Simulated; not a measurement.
# Sr2CaMoO6 at 2 levels of theory: results, times and hardware

The system is a crystal of composition Sr2CaMoO6. A run at the r²SCAN level (20 atoms, 4×3×4 k mesh) finished in 2.1 min, on 1 thread of an Arm Neoverse V1.

Cell: 20 atoms, space group Pmmn, edges of 5.811, 8.336 and 6.133 Å, angles of 90°, 14.85 Å³ per atom. Single points with forces, stress, populations and field gradients, computed with an electronic-structure code. Settings: a 4×3×4 k mesh; no spin polarisation. Each run used 1 thread of an Arm Neoverse V1.
- PBE (plane waves to 420 eV with PAW): 60 s; gap 1.99 eV, pressure −2.5 GPa, largest force 0.598 eV/Å
- r²SCAN (plane waves to 500 eV with PAW): 2.1 min; gap 2.28 eV, pressure −5.8 GPa, largest force 0.889 eV/Å

No cost ratio is given, since the runs differ in settings. The forces show that the atoms are well away from equilibrium.

The r²SCAN run was launched with `dft run input.yaml --threads 1 --pin off --max-ram 2560MiB --backend cpu --events-out ev --progress --plain --runs-dir out`.

Times are wall-clock times, each measured once on a shared host, where other jobs can slow it. The times of the program are those of a development build of December 2026. Gaps are read on the k mesh, which can miss the band edges. The results hold for the settings shown, and need not be converged.
